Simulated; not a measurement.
# How long does r²SCAN take for SnBiO4?

The system is a crystal of composition SnBiO4. A run at the r²SCAN level (6 atoms, 10×10×10 k mesh) took 72 s, on 1 thread of an Arm Neoverse V2. Every run below took under ten minutes.

Starting cell: 6 atoms, space group I-4m2, edges of 6.228 Å, angles of 140.6°, 140.6° and 56.9°, 16.09 Å³ per atom. Relaxation of cell and atoms, computed with an electronic-structure code. Further output: fields on a grid. Settings: plane waves to 420 eV with PAW; a 12×12×12 k mesh; no spin polarisation. PBE took 5.2 min on 1 thread of an Arm Neoverse V2. Result: relaxed volume 16.04 Å³/atom, no gap.

Another cell: 6 atoms, space group I-4m2, edges of 6.247 Å, angles of 140.9°, 140.9° and 56.5°, 16.04 Å³ per atom. Single point with forces and stress, run with an electronic-structure code. Settings: plane waves to 500 eV with PAW; a 10×10×10 k mesh; no spin polarisation. r²SCAN took 72 s on 1 thread of an Arm Neoverse V2. Result: no gap, pressure −5.2 GPa, largest force 0.139 eV/Å.

The r²SCAN run was launched with `dft run input.yaml --threads 1 --pin off --max-ram 2560MiB --backend cpu --events-out ev --progress --plain --runs-dir out`.

Each time is the wall time of a single run on a host shared with other jobs, which makes it rough. The program was a development build of December 2026, and later builds may differ in speed. The results hold for the settings shown, and need not be converged.
